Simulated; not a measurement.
# CH5In: results and run times by method

CH5In has 7 atoms, and is taken here as neutral and with spin multiplicity 3, which need not be its ground state. A run at the PBE0-D4/def2-TZVP level (111 basis functions) finished in 2.8 s, on 4 threads of an Arm Neoverse V2.

Neighbour distances: In–C 2.15 Å, In–H 1.73 Å, C–H 1.09 Å. Single points, computed with an electronic-structure code. Settings: def2-TZVP (111 functions); unrestricted; no search from other starts; core potential. Each one ran with 4 threads of an Arm Neoverse V2.

| Method | Energy (hartree) | Wall time | Notes |
| --- | --- | --- | --- |
| PBE-D4 | −231.00953 | 1.4 s | started from an earlier run |
| r²SCAN-D4 | −231.11601 | 3.7 s | started from an earlier run |
| PBE0-D4 | −231.01398 | 2.8 s |  |

No ratio to PBE-D4 is drawn for r²SCAN-D4 or PBE0-D4, because of different settings or a start from an earlier run.

The PBE0-D4 run was launched with `dft run in.yaml --threads 4 --pin off --events-out ev --progress --plain --max-ram 3916MiB`.

Each time is the wall time of a single run on a host shared with other jobs, which makes it rough. The times of the program are those of a development build of December 2026. The results hold for the settings shown, and need not be converged.
